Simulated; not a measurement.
# How long does CCSD(T) take for CH8Si2Te?

CH8Si2Te (SMILES C[Te][SiH2][SiH3]) has 12 atoms, and is taken here as neutral and with spin multiplicity 1. A run at the CCSD(T)/def2-TZVPP level (277 basis functions) finished in 5.2 min, on 4 threads of an Arm Neoverse V1. Every run below took under ten minutes.

Neighbour distances include: Si–Te 2.49 Å, C–Te 2.15 Å, Si–Si 2.34 Å, Si–H 1.49 Å. Single points, computed with an electronic-structure code. Settings: core potential. Hardware for each run: 4 threads of an Arm Neoverse V1.

| Method | Basis | Energy (hartree) | Correlation energy (hartree) | HOMO–LUMO gap (eV) | Dipole (D) | Wall time | Notes |
| --- | --- | --- | --- | --- | --- | --- | --- |
| PBE-D4 | def2-TZVPP (277 functions) | −889.60697 | – | 3.43 | 1.02 | 3.3 s | also forces |
| r²SCAN-D4 | def2-TZVPP (277 functions) | −889.99799 | – | 3.85 | 1.11 | 6.5 s | also forces |
| B3LYP-D4 | def2-TZVPP (277 functions) | −890.13054 | – | 4.81 | 1.01 | 7.0 s | also forces |
| PBE0-D4 | def2-TZVPP (277 functions) | −889.69492 | – | 5.20 | – | 4.4 s |  |
| ωB97X-V | def2-TZVPP (277 functions) | −889.85439 | – | 9.31 | – | 11 s |  |
| B2PLYP | def2-TZVPP (277 functions) | −889.50537 | – | – | – | 7.5 s | 15 frozen orbitals |
| MP2 | def2-QZVPP (519 functions) | −888.55482 | −1.09377 | – | – | 29 s | 15 frozen orbitals |
| CCSD(T) | def2-TZVPP (277 functions) | −888.40423 | −0.96487 | – | – | 5.2 min | 15 frozen orbitals |

On like hardware and at like settings, r²SCAN-D4/def2-TZVPP took about 2.0 times as long as PBE-D4/def2-TZVPP, and B3LYP-D4/def2-TZVPP about 2.2 times. No ratio to PBE-D4/def2-TZVPP is drawn for the other higher levels, since the runs differ in settings.

The CCSD(T)/def2-TZVPP run was launched with `dft run in.yaml --threads 4 --pin off --events-out ev --progress --plain --max-ram 10444MiB`.

Each time is the wall time of a single run on a host shared with other jobs, which makes it rough. The times of the program are those of a development build of December 2026. Unless noted, its times include a search for a lower state from other starts. The results hold for the settings shown, and need not be converged.
